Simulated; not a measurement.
# Timings for C4H6FNO2: HF and r²SCAN

C4H6FNO2 (SMILES CC(=N)C(F)OC=O) has 14 atoms, and is taken here as neutral and with spin multiplicity 1. A run at the r²SCAN-D4/def2-SVP level (142 basis functions) finished in 1.7 s, on 4 threads of an Arm Neoverse V2. Every run below took under ten seconds.

Neighbour distances include: C–F 1.37 Å, C–O 1.19 to 1.41 Å, C–N 1.25 Å, C–C 1.49 to 1.52 Å. Single points, run with an electronic-structure code. Each one ran with 4 threads of an Arm Neoverse V2.
- r²SCAN-D4 (def2-SVP, 142 functions; no search from other starts): 1.7 s; energy −460.48122 hartree
- HF (STO-3G, 46 functions): 0.18 s; energy −452.52219 hartree

No ratio is drawn from the two times, since the runs differ in settings.

The r²SCAN-D4/def2-SVP run was launched with `dft run input.yaml --threads 4 --pin off --max-ram 7830MiB --events-out events.jsonl --progress --plain --runs-dir runs`.

Times are wall-clock times, each measured once on a host shared with other jobs, which makes it rough. The program was a development build of December 2026, and later builds may differ in speed. Unless noted, its times include a search for a lower state from other starts. The results hold for the settings shown, and need not be converged.
